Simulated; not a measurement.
# Ni3H4: results and run times by method

Ni3H4 has 7 atoms, and is taken here as neutral and with spin multiplicity 5, which need not be its ground state. A run at the RPA@PBE/def2-TZVP level (159 basis functions) took 14 s, on 4 threads of an Arm Neoverse V2, building on an earlier run. Every run below took under a minute.

Neighbour distances: Ni–Ni 2.19 to 2.24 Å, Ni–H 1.66 to 1.83 Å. Single points, computed with an electronic-structure code. Settings: unrestricted; no search from other starts. Each one ran with 4 threads of an Arm Neoverse V2.

| Method | Basis | Energy (hartree) | Correlation energy (hartree) | Wall time | Notes |
| --- | --- | --- | --- | --- | --- |
| PBE-D4 | def2-TZVP (159 functions) | −4526.69605 | – | 16 s | started from an earlier run |
| revPBE-D4 | def2-TZVP (159 functions) | −4527.13194 | – | 15 s | started from an earlier run |
| r²SCAN-D4 | def2-TZVP (159 functions) | −4527.35414 | – | 32 s | started from an earlier run |
| HF | STO-3G (58 functions) | −4472.78472 | – | 1.1 s |  |
| B3LYP-D4 | def2-TZVP (159 functions) | −4527.51105 | – | 13 s | started from an earlier run |
| HSE06-D4 | def2-TZVP (159 functions) | −4526.62750 | – | 11 s | started from an earlier run |
| PBE0-D4 | def2-TZVP (159 functions) | −4526.64204 | – | 13 s | started from an earlier run |
| B2PLYP | def2-TZVP (159 functions) | −4526.67922 | – | 32 s | 15 frozen orbitals; started from an earlier run |
| RPA@PBE | def2-TZVP (159 functions) | −4525.11193 | −2.88506 | 14 s | 15 frozen orbitals; started from an earlier run |

No ratio to PBE-D4/def2-TZVP is drawn for the higher levels, because of a start from an earlier run. ⟨S²⟩ of the unrestricted determinant reaches 10.90, against 6.00 for a pure spin state.

The RPA@PBE/def2-TZVP run was launched with `dft run in.yaml --threads 4 --pin off --events-out ev --progress --plain --max-ram 3916MiB`.

Each time is the wall time of a single run on a shared host, where other jobs can slow it. The times of the program are those of a development build of December 2026. The results hold for the settings shown, and need not be converged.
